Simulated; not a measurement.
# How long does PBE0 take for Cu3H3?

Cu3H3 has 6 atoms, and is taken here as neutral and with spin multiplicity 3, which need not be its ground state. A run at the PBE0-D4/def2-TZVPD level (171 basis functions) finished in 13 s, on 4 threads of an Arm Neoverse V2. Every run below took under a minute.

Neighbour distances: Cu–Cu 2.45 to 2.48 Å, Cu–H 1.55 to 1.65 Å. Single points, computed with an electronic-structure code. Settings: def2-TZVPD (171 functions); unrestricted; no search from other starts. Hardware for each run: 4 threads of an Arm Neoverse V2.
- PBE-D4 (started from an earlier run): 9.0 s; energy −4922.59099 hartree
- r²SCAN-D4 (started from an earlier run): 18 s; energy −4923.27778 hartree
- PBE0-D4: 13 s; energy −4922.55191 hartree

No ratio to PBE-D4 is drawn for r²SCAN-D4 or PBE0-D4, because of different settings or a start from an earlier run.

The PBE0-D4 run was launched with `dft run in.yaml --threads 4 --pin off --events-out ev --progress --plain --max-ram 3916MiB`.

Each time is the wall time of a single run on a shared host, where other jobs can slow it. The program was a development build of December 2026, and later builds may differ in speed. The results hold for the settings shown, and need not be converged.
